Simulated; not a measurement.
C2H6BeS2: results and run times by method

C2H6BeS2 has 11 atoms, and is taken here as neutral and with spin multiplicity 3, which need not be its ground state. A run at the PBE0-D4/def2-TZVP level (191 basis functions) took 25 s, on 2 threads of an Arm Neoverse V2. Every run below took under a minute.

Neighbour distances: C–S 1.85 Å, Be–S 1.90 Å, C–H 1.11 Å. Single points, computed with an electronic-structure code. Settings: def2-TZVP (191 functions); unrestricted; no search from other starts. Hardware for each run: 2 threads of an Arm Neoverse V2.

Method     Energy (hartree)  Wall time  Notes
PBE-D4     −890.44701        7.0 s      started from an earlier run
r²SCAN-D4  −890.80777        34 s       started from an earlier run
PBE0-D4    −890.51550        25 s

No ratio to PBE-D4 is drawn for r²SCAN-D4 or PBE0-D4, because of different settings or a start from an earlier run.

The PBE0-D4 run was launched with:
    dft run in.yaml --threads 2 --pin off --events-out ev --progress --plain --max-ram 4352MiB

Times are wall-clock times, each measured once on a host shared with other jobs, which makes it rough. The program was a development build of December 2026, and later builds may differ in speed. Results belong to these settings; their convergence is not shown here.
